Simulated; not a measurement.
The cost of calculations on CH7OSbSi

CH7OSbSi (SMILES OC[SiH2][SbH2]) has 11 atoms, and is taken here as neutral and with spin multiplicity 1. A run at the CCSD(T)/def2-TZVPP level (252 basis functions) took 3.3 min, on 4 threads of an Arm Neoverse V2. Every run below took under five minutes.

Neighbour distances include: Si–Sb 2.58 Å, Si–C 1.90 Å, C–O 1.42 Å, Sb–H 1.71 Å. Single points, run with an electronic-structure code. Settings: core potential. Each run used 4 threads of an Arm Neoverse V2.

Method     Basis                       Energy (hartree)  Correlation energy (hartree)  HOMO–LUMO gap (eV)  Dipole (D)  Wall time  Notes
PBE-D4     def2-TZVPP (252 functions)  −647.04054        –                             4.77                1.25        2.5 s      also forces
r²SCAN-D4  def2-TZVPP (252 functions)  −647.33322        –                             5.27                1.25        5.0 s      also forces
PBE0-D4    def2-TZVPP (252 functions)  −647.08816        –                             6.75                –           3.0 s
ωB97M-V    def2-TZVPP (252 functions)  −647.20744        –                             10.44               1.36        12 s       also forces
ωB97X-V    def2-TZVPP (252 functions)  −647.22551        –                             10.81               –           8.0 s
B2PLYP     def2-TZVPP (252 functions)  −646.90336        –                             –                   –           6.5 s      11 frozen orbitals
MP2        def2-QZVPP (476 functions)  −646.23457        −1.18215                      –                   –           21 s       11 frozen orbitals
CCSD(T)    def2-TZVPP (252 functions)  −646.00444        −0.96827                      –                   –           3.3 min    11 frozen orbitals

With matching settings and hardware, r²SCAN-D4/def2-TZVPP took about 2.0 times as long as PBE-D4/def2-TZVPP, and ωB97M-V/def2-TZVPP about 4.6 times. No ratio to PBE-D4/def2-TZVPP is drawn for the other higher levels, since the runs differ in settings.

The CCSD(T)/def2-TZVPP run was launched with:
    dft run in.yaml --threads 4 --pin off --events-out ev --progress --plain --max-ram 10444MiB

Each time is the wall time of a single run on a host shared with other jobs, which makes it rough. The times of the program are those of a development build of December 2026. Unless noted, its times include a search for a lower state from other starts. Results belong to these settings; their convergence is not shown here.
